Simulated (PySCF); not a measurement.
# What M06-L and B3LYP cost for CH2AcO

CH2AcO has 5 atoms, and is taken here with a charge of +3 and with spin multiplicity 1. A run at the B3LYP level (125 basis functions) needed 6.7 s in PySCF, on 2 threads of an Arm Neoverse V1, building on an earlier run. Every run below took under a minute.

Neighbour distances: Ac–O 2.29 Å, Ac–C 3.55 Å, C–O 1.26 Å, C–H 1.11 Å. Single points with forces, computed with PySCF 2.14.0. Settings: Ac Stuttgart RSC 1997 with ECP60, O def2-SVP, C def2-SVP, H def2-SVP (125 functions); density fitting; started from an earlier run. Each run used 2 threads of an Arm Neoverse V1.
- M06-L: 11 s; energy −488.94214 hartree, HOMO–LUMO gap 4.36 eV
- B3LYP: 6.7 s; energy −488.93045 hartree, HOMO–LUMO gap 5.87 eV

No ratio is drawn from the two times, because of a start from an earlier run.

The B3LYP run was launched with `OMP_NUM_THREADS=2 python run.py`.

Each time is the wall time of a single run on a host shared with other jobs, which makes it rough. The results hold for the settings shown, and need not be converged.
